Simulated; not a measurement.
# CH2F4O: results and run times by method

CH2F4O has 8 atoms, and is taken here as neutral and with spin multiplicity 1. A geometry optimisation at the PBE0-D4/def2-SVPD level (151 basis functions) finished in 1.8 min, on 1 thread of an Arm Neoverse V1. Every run below took under five minutes.

Neighbour distances at the start: C–F 1.33 to 1.34 Å, O–H 0.97 Å. No bond of normal length joins H2O and CF4, which come within 2.96 Å. Geometry optimisation, run with an electronic-structure code. Settings: def2-SVPD (151 functions). PBE0-D4 took 1.8 min on 1 thread of an Arm Neoverse V1. Result: energy −513.07150 hartree, dipole 2.03 D.

Neighbour distances at the start: C–F 1.31 to 1.32 Å, O–H 0.96 Å. No bond of normal length joins H2O and CF4, which come within 2.75 Å. Geometry optimisation, computed with an electronic-structure code. Settings: STO-3G (32 functions); no search from other starts. B3LYP took 58 s on 1 thread of an Arm Neoverse V1. Result: energy −506.51710 hartree, dipole 2.23 D.

The PBE0-D4/def2-SVPD run was launched with `dft run input.yaml --threads 1 --pin off --max-ram 2560MiB --backend cpu --events-out ev --progress --plain --runs-dir out`.

Each time is the wall time of a single run on a shared host, where other jobs can slow it. The program was a development build of December 2026, and later builds may differ in speed. Unless noted, its times include a search for a lower state from other starts. Results belong to these settings; their convergence is not shown here.
